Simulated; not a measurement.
# CH7LiOSi2: results and run times by method

CH7LiOSi2 has 12 atoms, and is taken here as neutral and with spin multiplicity 1. A run at the CCSD(T)/def2-SVP level (108 basis functions) needed 7.8 s, on 2 threads of an Intel Xeon at 2.7 GHz. Every run below took under ten seconds.

Neighbour distances include: Si–O 1.61 Å, Si–C 1.86 to 1.92 Å, Li–O 1.65 Å, Si–H 1.50 to 1.52 Å. Single points, run with an electronic-structure code. Hardware for each run: 2 threads of an Intel Xeon at 2.7 GHz.

| Method | Basis | Energy (hartree) | Correlation energy (hartree) | HOMO–LUMO gap (eV) | Dipole (D) | Wall time | Notes |
| --- | --- | --- | --- | --- | --- | --- | --- |
| PBE0 | def2-TZVPD (243 functions) | −703.81657 | – | 6.02 | 4.86 | 9.0 s | also forces |
| MP2 | def2-TZVPP (263 functions) | −703.01258 | −0.71706 | – | – | 6.9 s | 12 frozen orbitals |
| CCSD(T) | def2-SVP (108 functions) | −702.55570 | −0.61475 | – | – | 7.8 s | 12 frozen orbitals |

No ratio to PBE0/def2-TZVPD is drawn for MP2/def2-TZVPP or CCSD(T)/def2-SVP, since the runs differ in settings.

The CCSD(T)/def2-SVP run was launched with `dft run input.yaml --threads 2 --pin off --max-ram 4350MiB --events-out events.jsonl --progress --plain --runs-dir runs`.

Times are wall-clock times, each measured once on a host shared with other jobs, which makes it rough. The program was a development build of December 2026, and later builds may differ in speed. Unless noted, its times include a search for a lower state from other starts. Results belong to these settings; their convergence is not shown here.
